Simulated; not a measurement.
# How long does r²SCAN take for BSi2H5OF?

BSi2H5OF (SMILES BO[SiH][SiH2]F) has 10 atoms, and is taken here as neutral and with spin multiplicity 2. A run at the r²SCAN-D4/def2-SVP level (103 basis functions) needed 3.6 s, on 2 threads of an Arm Neoverse V2. Every run below took under ten seconds.

Neighbour distances include: Si–Si 2.27 Å, Si–F 1.62 Å, Si–O 1.62 Å, B–O 1.32 Å. Single points, computed with an electronic-structure code. Settings: unrestricted. Hardware for each run: 2 threads of an Arm Neoverse V2.

| Method | Basis | Energy (hartree) | Wall time | Notes |
| --- | --- | --- | --- | --- |
| r²SCAN-D4 | def2-SVP (103 functions) | −781.46701 | 3.6 s | no search from other starts |
| HF | STO-3G (38 functions) | −770.40248 | 0.20 s |  |

No cost ratio is given, since the runs differ in settings.

The r²SCAN-D4/def2-SVP run was launched with `dft run input.yaml --threads 2 --pin off --max-ram 4350MiB --events-out events.jsonl --progress --plain --runs-dir runs`.

Each time is the wall time of a single run on a host shared with other jobs, which makes it rough. The times of the program are those of a development build of December 2026. Unless noted, its times include a search for a lower state from other starts. Results belong to these settings; their convergence is not shown here.
